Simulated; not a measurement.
What PBE and r²SCAN cost for HfBi3O

The system is a crystal of composition HfBi3O. A run at the r²SCAN level (5 atoms, 10×6×6 k mesh) took 89 s, on 1 thread of an Arm Neoverse V2.

Cell: 5 atoms, space group Amm2, edges of 3.272, 6.942 and 6.942 Å, angles of 117.6°, 90° and 90°, 27.95 Å³ per atom. Single points with forces and stress, computed with an electronic-structure code. Settings: a 10×6×6 k mesh; no spin polarisation. Hardware for each run: 1 thread of an Arm Neoverse V2.

Method  Basis        Gap (eV)  Pressure (GPa)  Largest force (eV/Å)  Wall time  Notes
PBE     PAW, 420 eV  none      0.0             0.004                 4.5 min    also bands on a path, DOS, Bader charges and populations
r²SCAN  PAW, 500 eV  none      −1.5            0.340                 89 s

No ratio is drawn from the two times, since the runs differ in settings.

The r²SCAN run was launched with:
    dft run input.yaml --threads 1 --pin off --max-ram 2560MiB --backend cpu --events-out ev --progress --plain --runs-dir out

Times are wall-clock times, each measured once on a shared host, where other jobs can slow it. The times of the program are those of a development build of December 2026. The results hold for the settings shown, and need not be converged.
